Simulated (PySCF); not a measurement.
# How long does G₀W₀@SVWN5 take for C4H5F?

C4H5F (SMILES FCC1C=C1) has 10 atoms, and is taken here as neutral and with spin multiplicity 1. A run at the G₀W₀@SVWN5/def2-SVPD level (143 basis functions) took 53 s in PySCF, on 1 thread of an Arm Neoverse V1.

Neighbour distances: C–F 1.38 Å, C–C 1.30 to 1.51 Å, C–H 1.06 to 1.10 Å. Single points, run with PySCF 2.14.0.
- G₀W₀@BP86 (def2-SVP, 95 functions): 6.3 s on 1 thread of an AMD EPYC 9R45 (Zen 5); HOMO–LUMO gap 11.94 eV
- G₀W₀@SVWN5 (def2-SVPD, 143 functions): 53 s on 1 thread of an Arm Neoverse V1; HOMO–LUMO gap 11.30 eV

No ratio is drawn from the two times, since the runs differ in hardware and settings. The GW gap is that between quasiparticle levels.

The G₀W₀@SVWN5/def2-SVPD run was launched with `OMP_NUM_THREADS=1 python job.py`.

Each time is the wall time of a single run on a shared host, where other jobs can slow it. The results hold for the settings shown, and need not be converged.
